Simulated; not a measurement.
Ga2Cl3 at 3 levels of theory: results, times and hardware

Ga2Cl3 has 5 atoms, and is taken here with a charge of +1 and with spin multiplicity 3, which need not be its ground state. A run at the PBE0-D4/def2-TZVP level (207 basis functions) finished in 13 s, on 4 threads of an Arm Neoverse V1.

Neighbour distances: Ga–Ga 2.53 Å, Ga–Cl 2.16 to 2.17 Å. Single points, run with an electronic-structure code. Settings: def2-TZVP (207 functions); unrestricted; no search from other starts. Hardware for each run: 4 threads of an Arm Neoverse V1.

Method     Energy (hartree)  Wall time  Notes
PBE-D4     −5229.01529       5.5 s      started from an earlier run
r²SCAN-D4  −5230.03508       17 s       started from an earlier run
PBE0-D4    −5229.18425       13 s

No ratio to PBE-D4 is drawn for r²SCAN-D4 or PBE0-D4, because of different settings or a start from an earlier run.

The PBE0-D4 run was launched with:
    dft run in.yaml --threads 4 --pin off --events-out ev --progress --plain --max-ram 8704MiB

Times are wall-clock times, each measured once on a host shared with other jobs, which makes it rough. The program was a development build of December 2026, and later builds may differ in speed. Results belong to these settings; their convergence is not shown here.
